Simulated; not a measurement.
# Timings for Tl2SnF6: PBEsol and r²SCAN

The system is a crystal of composition Tl2SnF6. A relaxation of cell and atoms at the r²SCAN+rVV10 level (9 atoms, 8×8×8 k mesh) needed 2.4 min, on 4 threads of an Arm Neoverse V2. Every run below took under five minutes.

Starting cell: 9 atoms, space group I-42m, edges of 11.171 Å, angles of 158°, 158° and 31.3°, 21.75 Å³ per atom. Relaxation of cell and atoms, run with an electronic-structure code. Settings: plane waves to 500 eV with PAW; an 8×8×8 k mesh; no spin polarisation. r²SCAN+rVV10 took 2.4 min on 4 threads of an Arm Neoverse V2. Result: relaxed volume 20.47 Å³/atom, gap 0.51 eV.

Starting cell: 9 atoms, space group I-42m, edges of 8.361 Å, angles of 149.5°, 149.5° and 43.7°, 16.69 Å³ per atom. Relaxation of cell and atoms, run with an electronic-structure code. Settings: plane waves to 420 eV with PAW; a 6×6×6 k mesh; no spin polarisation. PBEsol took 2.4 min on 4 threads of an Arm Neoverse V2. Result: relaxed volume 21.75 Å³/atom, gap 0.31 eV.

The r²SCAN+rVV10 run was launched with `dft run input.yaml --threads 4 --pin off --max-ram 4608MiB --backend cpu --events-out ev --progress --plain --runs-dir out`.

Each time is the wall time of a single run on a host shared with other jobs, which makes it rough. The program was a development build of December 2026, and later builds may differ in speed. Gaps are read on the k mesh, which can miss the band edges. Results belong to these settings; their convergence is not shown here.
